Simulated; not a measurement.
The cost of calculations on C4H5N3Si

C4H5N3Si (SMILES N#Cn1ccc([SiH3])n1) has 13 atoms, and is taken here as neutral and with spin multiplicity 1. A run at the r²SCAN-D4/def2-SVP level (141 basis functions) took 1.7 s, on 2 threads of an Intel Xeon 6975P-C (Granite Rapids). Every run below took under ten seconds.

Neighbour distances include: Si–C 1.88 Å, N–N 1.35 Å, C–N 1.14 to 1.37 Å, C–C 1.36 to 1.42 Å. Single points, run with an electronic-structure code. Each run used 2 threads of an Intel Xeon 6975P-C (Granite Rapids).

Method     Basis                     Energy (hartree)  HOMO–LUMO gap (eV)  Wall time  Notes
r²SCAN-D4  def2-SVP (141 functions)  −608.57766        5.18                1.7 s      no search from other starts
HF         STO-3G (49 functions)     −599.29131        –                   0.22 s

No cost ratio is given, since the runs differ in settings.

The r²SCAN-D4/def2-SVP run was launched with:
    dft run input.yaml --threads 2 --pin off --max-ram 5220MiB --events-out events.jsonl --progress --plain --runs-dir runs

Each time is the wall time of a single run on a host shared with other jobs, which makes it rough. The program was a development build of December 2026, and later builds may differ in speed. Unless noted, its times include a search for a lower state from other starts. The results hold for the settings shown, and need not be converged.
